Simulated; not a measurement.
# HfNi4Zn: results and run times by method

The system is a crystal of composition HfNi4Zn. A relaxation of cell and atoms at the r²SCAN level (6 atoms, 10×10×10 k mesh) needed 4.5 min, on 1 thread of an Arm Neoverse V1.

Starting cell: 6 atoms, space group F-43m, edges of 4.746 Å, angles of 60°, 12.60 Å³ per atom. Relaxation of cell and atoms, run with an electronic-structure code. Settings: plane waves to 500 eV with PAW; a 10×10×10 k mesh; no spin polarisation. r²SCAN took 4.5 min on 1 thread of an Arm Neoverse V1. Result: relaxed volume 12.45 Å³/atom, no gap.

Starting cell: 6 atoms, space group F-43m, edges of 4.727 Å, angles of 60°, 12.44 Å³ per atom. Relaxation of cell and atoms, run with an electronic-structure code. Settings: plane waves to 420 eV with PAW; a 10×10×10 k mesh; no spin polarisation. PBEsol took 49 s on 1 thread of an Intel Xeon 6975P-C (Granite Rapids). Result: relaxed volume 12.33 Å³/atom, no gap.

The r²SCAN run was launched with `dft run input.yaml --threads 1 --pin off --max-ram 2560MiB --backend cpu --events-out ev --progress --plain --runs-dir out`.

Each time is the wall time of a single run on a host shared with other jobs, which makes it rough. The program was a development build of December 2026, and later builds may differ in speed. The results hold for the settings shown, and need not be converged.
